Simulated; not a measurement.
# Timings for Ir3O5: PBE, RPA@PBE and more

Ir3O5 has 8 atoms, and is taken here as neutral and with spin multiplicity 2. A run at the RPA@PBE/def2-TZVP level (275 basis functions) needed 26 s, on 4 threads of an AMD EPYC 7B13 (Zen 3), building on an earlier run. Every run below took under five minutes.

Neighbour distances: Ir–Ir 2.48 to 2.55 Å, Ir–O 1.69 to 2.11 Å, O–O 1.41 Å. Single points, run with an electronic-structure code. Settings: def2-TZVP (275 functions); unrestricted; no search from other starts; core potential; started from an earlier run. Each one ran with 4 threads of an AMD EPYC 7B13 (Zen 3).

| Method | Energy (hartree) | Correlation energy (hartree) | Dipole (D) | Wall time | Notes |
| --- | --- | --- | --- | --- | --- |
| LDA | −686.30882 | – | – | 5.5 s |  |
| PBE-D4 | −689.12958 | – | 2.29 | 11 s | also forces |
| r²SCAN-D4 | −689.27818 | – | – | 24 s |  |
| HSE06-D4 | −688.80876 | – | – | 73 s |  |
| PBE0-D4 | −688.82266 | – | – | 73 s |  |
| r²SCANh-D4 | −689.12968 | – | – | 98 s |  |
| MP2 | −687.17315 | −2.61445 | – | 49 s | 5 frozen orbitals |
| RPA@PBE | −688.06669 | −3.77979 | – | 26 s | 5 frozen orbitals |

No ratio to PBE-D4 is drawn for the higher levels, since the runs differ in settings. ⟨S²⟩ of the unrestricted determinant reaches 2.71, against 0.75 for a pure spin state.

The RPA@PBE run was launched with `dft run in.yaml --threads 4 --pin off --events-out ev --progress --plain --max-ram 4787MiB`.

Times are wall-clock times, each measured once on a host shared with other jobs, which makes it rough. The program was a development build of December 2026, and later builds may differ in speed. Results belong to these settings; their convergence is not shown here.
